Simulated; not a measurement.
# What LDA and CCSD(T) cost for CH10AlBSi2

CH10AlBSi2 (SMILES CB[SiH2][SiH2][AlH2]) has 15 atoms, and is taken here as neutral and with spin multiplicity 1. A run at the CCSD(T)/def2-TZVPP level (328 basis functions) finished in 20 min, on 4 threads of an Arm Neoverse V2.

Neighbour distances include: Si–Si 2.35 Å, Al–Si 2.45 Å, B–Si 2.00 Å, B–C 1.56 Å. Single points, run with an electronic-structure code. Hardware for each run: 4 threads of an Arm Neoverse V2.

| Method | Basis | Energy (hartree) | Correlation energy (hartree) | HOMO–LUMO gap (eV) | Dipole (D) | Wall time | Notes |
| --- | --- | --- | --- | --- | --- | --- | --- |
| LDA | def2-TZVPP (328 functions) | −886.28023 | – | 2.98 | – | 2.2 s |  |
| BLYP-D4 | def2-TZVPP (328 functions) | −890.35715 | – | 3.14 | – | 4.0 s |  |
| B97M-V | def2-TZVPP (328 functions) | −890.20882 | – | 3.59 | – | 16 s |  |
| r²SCAN-D4 | def2-TZVPP (328 functions) | −890.26588 | – | 3.61 | 1.13 | 8.5 s | also forces |
| BHLYP-D4 | def2-TZVPP (328 functions) | −890.36872 | – | 6.93 | – | 6.0 s |  |
| HSE06-D4 | def2-TZVPP (328 functions) | −889.92591 | – | 4.26 | – | 6.5 s |  |
| PBE0-D4 | def2-TZVPP (328 functions) | −889.95156 | – | 5.03 | – | 6.0 s |  |
| PBE-QIDH | def2-TZVPP (328 functions) | −889.66748 | – | – | – | 11 s | 17 frozen orbitals |
| MP2 | def2-QZVPP (624 functions) | −888.84947 | −0.65656 | – | – | 46 s | 17 frozen orbitals |
| RPA@PBE | def2-TZVPP (328 functions) | −889.28915 | −1.19372 | – | – | 9.5 s | 17 frozen orbitals |
| CCSD(T) | def2-TZVPP (328 functions) | −888.89112 | −0.72589 | – | – | 20 min | 17 frozen orbitals |

On like hardware and at like settings, PBE-QIDH/def2-TZVPP took about 4.9 times as long as LDA/def2-TZVPP, RPA@PBE/def2-TZVPP about 4.2 times and CCSD(T)/def2-TZVPP about 550 times. No ratio to LDA/def2-TZVPP is drawn for r²SCAN-D4/def2-TZVPP or MP2/def2-QZVPP, since the runs differ in settings.

Each time is the wall time of a single run on a host shared with other jobs, which makes it rough. The times of the program are those of a development build of December 2026. Unless noted, its times include a search for a lower state from other starts. Results belong to these settings; their convergence is not shown here.
